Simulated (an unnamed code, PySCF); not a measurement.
# Timings for C4H9NO: HCTH407, PBE0 and more

C4H9NO (SMILES [H]N=C(C)COC) has 15 atoms, and is taken here as neutral and with spin multiplicity 1. An NMR calculation at the PBE0/pcSseg-1 level (147 basis functions) finished in 13 s in PySCF, on 1 thread of an Arm Neoverse V2.

Neighbour distances include: C–O 1.41 Å, C–N 1.26 Å, C–C 1.50 to 1.51 Å, N–H 1.02 Å. NMR calculations, run with PySCF 2.14.0 (with in-house routines). Settings: pcSseg-1 (147 functions); density fitting. Hardware for each run: 1 thread of an Arm Neoverse V2.

| Method | Mean C shielding (ppm) | Mean H shielding (ppm) | HOMO–LUMO gap (eV) | Wall time | Notes |
| --- | --- | --- | --- | --- | --- |
| HCTH407 | 97.9 | 27.77 | 4.53 | 18 s |  |
| PBE0 | 99.7 | 27.83 | 7.10 | 13 s | also field gradients |

No cost ratio is given, since the runs differ in settings.

Neighbour distances include: C–O 1.41 Å, C–N 1.26 Å, C–C 1.50 to 1.51 Å, N–H 1.02 Å. Single point, computed with the unnamed code. Settings: def2-SVP (129 functions); no search from other starts. r²SCAN-D4 result: energy −287.40040 hartree.

The r²SCAN-D4/def2-SVP run was launched with `dft run input.yaml --threads 4 --pin off --max-ram 8700MiB --events-out events.jsonl --progress --plain --runs-dir runs`.

Each time is the wall time of a single run on a host shared with other jobs, which makes it rough. Results belong to these settings; their convergence is not shown here.
